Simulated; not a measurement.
# How long does PBE0 take for Li2Al5?

Li2Al5 has 7 atoms, and is taken here with a charge of −1 and with spin multiplicity 1. A run at the PBE0-D4/def2-TZVPD level (249 basis functions) finished in 16 s, on 4 threads of an Arm Neoverse N1. Every run below took under a minute.

Neighbour distances: Al–Al 2.55 to 2.83 Å, Li–Al 2.70 to 2.87 Å. Single points, computed with an electronic-structure code. Settings: def2-TZVPD (249 functions); no search from other starts. Each run used 4 threads of an Arm Neoverse N1.

| Method | Energy (hartree) | HOMO–LUMO gap (eV) | Wall time | Notes |
| --- | --- | --- | --- | --- |
| PBE-D4 | −1226.59273 | 0.14 | 7.5 s | started from an earlier run |
| PBE0-D4 | −1226.68855 | 1.23 | 16 s |  |
| r²SCAN0-D4 | −1227.10441 | 1.28 | 22 s | started from an earlier run |

No ratio to PBE-D4 is drawn for PBE0-D4 or r²SCAN0-D4, because of different settings or a start from an earlier run. The highest filled level lies above zero in at least one run, where the extra charge is then held only by the finite basis.

The PBE0-D4 run was launched with `dft run in.yaml --threads 4 --pin off --events-out ev --progress --plain --max-ram 4787MiB`.

Times are wall-clock times, each measured once on a host shared with other jobs, which makes it rough. The program was a development build of December 2026, and later builds may differ in speed. Results belong to these settings; their convergence is not shown here.
